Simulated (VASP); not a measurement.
# The cost of calculations on Li3In

The system is a crystal of composition Li3In. A relaxation of cell and atoms at the r²SCAN level (4 atoms, 9×9×9 k mesh) needed 51 min in VASP, with 1 MPI rank on an Intel Xeon.

Starting cell: 4 atoms, space group I4/mmm, edges of 5.151 Å, angles of 132.4°, 132.4° and 69.7°, 18.31 Å³ per atom. Relaxations of cell and atoms, computed with VASP 6.6.1. Settings: no spin polarisation. Each run used 1 MPI rank on an Intel Xeon.

| Method | Basis | k mesh | Relaxed volume (Å³/atom) | Gap (eV) | Wall time |
| --- | --- | --- | --- | --- | --- |
| LDA | PAW (In_d, Li_sv), 750 eV | 7×7×9 | 16.89 | none | 22 min |
| PBEsol | PAW (In_d, Li_sv), 750 eV | 7×7×9 | 17.89 | none | 11 min |
| r²SCAN | PAW (In_d, Li_sv), 830 eV | 9×9×9 | 18.46 | none | 51 min |

No ratio to LDA is drawn for r²SCAN, since the runs differ in settings. The time of r²SCAN includes a first relaxation with PBE, which took 7.7 min.

Each step of the r²SCAN run was launched with `mpirun -np 1 vasp_std > vasp.out`.

Times are wall-clock times, each measured once on a host shared with other jobs, which makes it rough. The results hold for the settings shown, and need not be converged.
